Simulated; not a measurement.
# How long does HSE06 take for C4H11B?

C4H11B has 16 atoms, and is taken here with a charge of +1 and with spin multiplicity 2. A run at the HSE06-D3(BJ)/ANO-RCC-VTZP level (304 basis functions) took 7.1 min, on 4 threads of an Arm Neoverse V1. Every run below took under ten minutes.

Neighbour distances: C–C 1.52 Å, B–C 1.56 Å, C–H 1.09 to 1.11 Å, B–H 1.21 Å. Single points, computed with an electronic-structure code. Settings: unrestricted. Each run used 4 threads of an Arm Neoverse V1.
- B97 (x2c-TZVPPall, 309 functions; density fitting): 35 s; energy −183.59692 hartree
- HSE06-D3(BJ) (ANO-RCC-VTZP, 304 functions; scalar-relativistic; also forces): 7.1 min; energy −183.41267 hartree

No cost ratio is given, since the runs differ in settings.

The HSE06-D3(BJ)/ANO-RCC-VTZP run was launched with `dft run in.yaml --threads 4 --pin off --events-out ev --progress --plain --max-ram 10444MiB`.

Each time is the wall time of a single run on a shared host, where other jobs can slow it. The program was a development build of December 2026, and later builds may differ in speed. Unless noted, its times include a search for a lower state from other starts. Results belong to these settings; their convergence is not shown here.
